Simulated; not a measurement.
# BSiH5OF2: results and run times by method

BSiH5OF2 has 10 atoms, and is taken here as neutral and with spin multiplicity 1. A run at the CCSD(T)/def2-TZVPP level (236 basis functions) needed 32 s, on 4 threads of an Intel Xeon 6975P-C (Granite Rapids). Every run below took under a minute.

Neighbour distances include: B–Si 2.29 Å, B–F 1.34 to 1.35 Å, B–O 1.55 Å, Si–H 1.49 Å. The geometry comes from a search for a transition state. Single points, run with an electronic-structure code. Each run used 4 threads of an Intel Xeon 6975P-C (Granite Rapids).

| Method | Basis | Energy (hartree) | Correlation energy (hartree) | HOMO–LUMO gap (eV) | Wall time | Notes |
| --- | --- | --- | --- | --- | --- | --- |
| LDA | def2-TZVPP (236 functions) | −589.20901 | – | – | 0.65 s |  |
| PBE-D4 | def2-TZVPP (236 functions) | −592.01816 | – | – | 0.95 s |  |
| B97M-V | def2-TZVPP (236 functions) | −592.31406 | – | – | 3.2 s |  |
| r²SCAN-D4 | def2-TZVPP (236 functions) | −592.31600 | – | – | 1.6 s |  |
| HF | STO-3G (34 functions) | −582.79248 | – | – | 0.10 s |  |
| B3LYP-D4 | def2-TZVPP (236 functions) | −592.51196 | – | – | 1.3 s |  |
| PBE0-D4 | def2-TZVPP (236 functions) | −592.04832 | – | 7.27 | 1.4 s |  |
| ωB97M-V | def2-TZVPP (236 functions) | −592.35655 | – | – | 3.3 s |  |
| B2PLYP | def2-TZVPP (236 functions) | −592.16808 | – | – | 2.4 s | 9 frozen orbitals |
| MP2 | def2-QZVPP (448 functions) | −591.57595 | −1.09480 | – | 10 s | 9 frozen orbitals |
| RPA@PBE | def2-TZVPP (236 functions) | −591.98504 | −1.59542 | – | 2.5 s | 9 frozen orbitals |
| CCSD(T) | def2-TZVPP (236 functions) | −591.53051 | −1.07175 | – | 32 s | 9 frozen orbitals |

With matching settings and hardware, B2PLYP/def2-TZVPP took about 0.73 times as long as B97M-V/def2-TZVPP, RPA@PBE/def2-TZVPP about 0.76 times and CCSD(T)/def2-TZVPP about 9.7 times. A ratio under one can come from fewer iterations or a quieter host. No ratio to B97M-V/def2-TZVPP is drawn for MP2/def2-QZVPP, since the runs differ in settings.

The CCSD(T)/def2-TZVPP run was launched with `dft run in.yaml --threads 4 --pin off --events-out ev --progress --plain --max-ram 9574MiB`.

Each time is the wall time of a single run on a shared host, where other jobs can slow it. The times of the program are those of a development build of December 2026. Unless noted, its times include a search for a lower state from other starts. Results belong to these settings; their convergence is not shown here.
